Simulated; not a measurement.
# Timings for C3H2AlF: r²SCAN, MP2 and more

C3H2AlF (SMILES C=C=[C-][Al+][F]) has 7 atoms, and is taken here as neutral and with spin multiplicity 1. A run at the MP2/def2-TZVPP level (194 basis functions) needed 33 s, on 1 thread of an AMD EPYC (Zen 3). Every run below took under a minute.

Neighbour distances: Al–F 1.66 Å, Al–C 1.84 Å, C–C 1.28 to 1.33 Å, C–H 1.09 Å. Single points, run with an electronic-structure code. Hardware for each run: 1 thread of an AMD EPYC (Zen 3).

| Method | Basis | Energy (hartree) | Correlation energy (hartree) | HOMO–LUMO gap (eV) | Dipole (D) | Wall time | Notes |
| --- | --- | --- | --- | --- | --- | --- | --- |
| PBE0 | def2-TZVPD (212 functions) | −457.47574 | – | 2.68 | 1.79 | 30 s | also forces |
| MP2 | def2-TZVPP (194 functions) | −456.93199 | −0.78662 | – | – | 33 s | 9 frozen orbitals |
| CCSD(T) | def2-SVP (84 functions) | −456.48780 | −0.68884 | – | – | 32 s | 9 frozen orbitals |

No ratio to PBE0/def2-TZVPD is drawn for MP2/def2-TZVPP or CCSD(T)/def2-SVP, since the runs differ in settings.

Another geometry was used too. Neighbour distances: Al–F 1.66 Å, Al–C 1.90 Å, C–C 1.28 to 1.32 Å, C–H 1.08 Å. Single point, run with an electronic-structure code. Settings: def2-SVP (84 functions); no search from other starts. r²SCAN-D4 took 5.1 s on 1 thread of an AMD EPYC (Zen 3). Result: energy −457.33761 hartree.

The MP2/def2-TZVPP run was launched with `dft run input.yaml --threads 1 --pin off --max-ram 2610MiB --events-out events.jsonl --progress --plain --runs-dir runs`.

Each time is the wall time of a single run on a host shared with other jobs, which makes it rough. The times of the program are those of a development build of December 2026. Unless noted, its times include a search for a lower state from other starts. Results belong to these settings; their convergence is not shown here.
